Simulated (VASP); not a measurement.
Timings for Li3VH16O12: PBE and r²SCAN

The system is a periodic cell of composition Li3VH16O12. A run at the r²SCAN level (32 atoms, 4×4×3 k mesh) needed 8.9 min in VASP, on one NVIDIA H100 GPU and 4 MPI ranks on an AMD EPYC 7R13 (Zen 3).

Cell: 32 atoms, space group P1, edges of 5.983, 6.517 and 7.338 Å, angles of 89.5°, 89.4° and 89.2°, 8.94 Å³ per atom. Single points with forces, stress and field gradients, computed with VASP 6.6.1. Settings: a 4×4×3 k mesh; no spin polarisation.

Method  Basis                            Gap (eV)  Pressure (GPa)  Largest force (eV/Å)  Wall time  Hardware
PBE     PAW (H, Li_sv, O, V_sv), 650 eV  3.83      −0.9            0.625                 23 min     1 MPI rank, Intel Xeon Platinum 8488C (Sapphire Rapids)
r²SCAN  PAW (H, Li_sv, O, V_sv), 720 eV  4.18      −3.9            0.973                 8.9 min    1 × NVIDIA H100 + 4 MPI ranks, AMD EPYC 7R13 (Zen 3)

No ratio is drawn from the two times, since the runs differ in hardware and settings. The forces show that the atoms are well away from equilibrium. The time of r²SCAN includes a first step with PBE, which took 4.0 min.

Each step of the r²SCAN run was launched with:
    mpirun -np 4 vasp_std > vasp.out

Times are wall-clock times, each measured once on a host shared with other jobs, which makes it rough. Other jobs may have used the GPU too. Gaps are read on the k mesh, which can miss the band edges. The results hold for the settings shown, and need not be converged.
